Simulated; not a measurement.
AlH12SO5: results and run times by method

AlH12SO5 has 19 atoms, and is taken here with a charge of +2 and with spin multiplicity 2. A run at the B3LYP-D4/def2-TZVP level (301 basis functions) finished in 53 s, on 4 threads of an Intel Xeon at 2.5 GHz, building on an earlier run. Every run below took under a minute.

Neighbour distances: Al–S 2.48 Å, Al–O 1.95 Å, S–H 1.37 Å, O–H 0.99 Å. Single points, run with an electronic-structure code. Settings: def2-TZVP (301 functions); unrestricted; no search from other starts. Each one ran with 4 threads of an Intel Xeon at 2.5 GHz.

Method    Energy (hartree)  Wall time  Notes
PBE-D4    −1022.93897       23 s       started from an earlier run
B3LYP-D4  −1023.70943       53 s       started from an earlier run
PBE0-D4   −1022.98856       52 s

No ratio to PBE-D4 is drawn for B3LYP-D4 or PBE0-D4, because of different settings or a start from an earlier run.

The B3LYP-D4 run was launched with:
    dft run in.yaml --threads 4 --pin off --events-out ev --progress --plain --max-ram 4787MiB

Each time is the wall time of a single run on a shared host, where other jobs can slow it. The times of the program are those of a development build of December 2026. Results belong to these settings; their convergence is not shown here.
